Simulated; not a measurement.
# How long does r²SCAN take for SrTa23O59?

The system is a supercell of composition SrTa23O59. A run at the r²SCAN level (83 atoms, 1×1×1 k mesh) needed 7.4 s, on one NVIDIA H100 GPU and 4 threads of an AMD EPYC 7R13 (Zen 3). Every run below took under ten seconds.

Cell: 83 atoms, edges of 13.272, 13.272 and 10.709 Å, angles of 90°, 90° and 50.9°, 17.63 Å³ per atom. Single points with forces, computed with an electronic-structure code. Settings: a 1×1×1 k mesh; spin-polarised; total moment held. Hardware for each run: one NVIDIA H100 GPU and 4 threads of an AMD EPYC 7R13 (Zen 3).
- PBEsol (plane waves to 420 eV with PAW (an earlier set); started from an earlier run): 3.4 s; gap 0.28 eV, largest force 0.030 eV/Å, net moment 1.00 μB
- r²SCAN (plane waves to 500 eV with PAW (an earlier set)): 7.4 s; gap 0.38 eV, largest force 0.276 eV/Å, net moment 1.00 μB

No ratio is drawn from the two times, since the runs differ in settings.

Times are wall-clock times, each measured once on a host shared with other jobs, which makes it rough. Other jobs may have used the GPU too. The program was a development build of December 2026, and later builds may differ in speed. With spin, its times can include a search for a lower state. Gaps lie between the cell's highest filled and lowest empty level on the k mesh. The results hold for the settings shown, and need not be converged.
